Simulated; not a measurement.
# The cost of calculations on Ga2NH4Cl

Ga2NH4Cl (SMILES [Cl][GaH-]1[NH2+][GaH]1) has 8 atoms, and is taken here as neutral and with spin multiplicity 1. A run at the CCSD(T)/def2-SVP level (116 basis functions) took 8.1 s, on 2 threads of an Intel Xeon 6975P-C (Granite Rapids). Every run below took under ten seconds.

Neighbour distances include: Ga–Ga 2.51 Å, Ga–Cl 2.21 Å, Ga–N 2.01 to 2.19 Å, Ga–H 1.56 to 1.61 Å. Single points, computed with an electronic-structure code. Each run used 2 threads of an Intel Xeon 6975P-C (Granite Rapids).
- PBE0 (def2-TZVPD, 227 functions; also forces): 6.6 s; energy −4366.44757 hartree, HOMO–LUMO gap 4.36 eV, dipole 3.74 D
- MP2 (def2-TZVPP, 225 functions; 24 frozen orbitals): 4.8 s; energy −4363.73850 hartree, correlation energy −0.86074 hartree
- CCSD(T) (def2-SVP, 116 functions; 24 frozen orbitals): 8.1 s; energy −4362.92697 hartree, correlation energy −0.77109 hartree

No ratio to PBE0/def2-TZVPD is drawn for MP2/def2-TZVPP or CCSD(T)/def2-SVP, since the runs differ in settings.

The CCSD(T)/def2-SVP run was launched with `dft run input.yaml --threads 2 --pin off --max-ram 4350MiB --events-out events.jsonl --progress --plain --runs-dir runs`.

Each time is the wall time of a single run on a host shared with other jobs, which makes it rough. The times of the program are those of a development build of December 2026. Unless noted, its times include a search for a lower state from other starts. The results hold for the settings shown, and need not be converged.
